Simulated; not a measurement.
How long does CCSD(T) take for H2SeSO?

H2SeSO has 5 atoms, and is taken here as neutral and with spin multiplicity 1. A run at the CCSD(T)/def2-TZVPP level (149 basis functions) finished in 30 s, on 2 threads of an Arm Neoverse V1. Every run below took under a minute.

Neighbour distances: Se–S 2.06 Å, Se–O 1.80 Å, Se–H 1.50 Å, O–H 0.97 Å. Single points, run with an electronic-structure code. Settings: def2-TZVPP (149 functions). Each one ran with 2 threads of an Arm Neoverse V1.

Method     Energy (hartree)  Correlation energy (hartree)  HOMO–LUMO gap (eV)  Wall time  Notes
PBE-D4     −2875.58654       –                             –                   1.4 s
r²SCAN-D4  −2876.11080       –                             –                   3.7 s
B3LYP-D4   −2876.24191       –                             –                   2.3 s
PBE0-D4    −2875.68384       –                             5.14                2.0 s
ωB97M-V    −2875.99876       –                             –                   7.5 s
CCSD(T)    −2874.14570       −0.75110                      –                   30 s       15 frozen orbitals

With matching settings and hardware, r²SCAN-D4 took about 2.5 times as long as PBE-D4, ωB97M-V about 5.2 times and CCSD(T) about 20 times.

The CCSD(T) run was launched with:
    dft run in.yaml --threads 2 --pin off --events-out ev --progress --plain --max-ram 4352MiB

Times are wall-clock times, each measured once on a host shared with other jobs, which makes it rough. The times of the program are those of a development build of December 2026. Unless noted, its times include a search for a lower state from other starts. The results hold for the settings shown, and need not be converged.
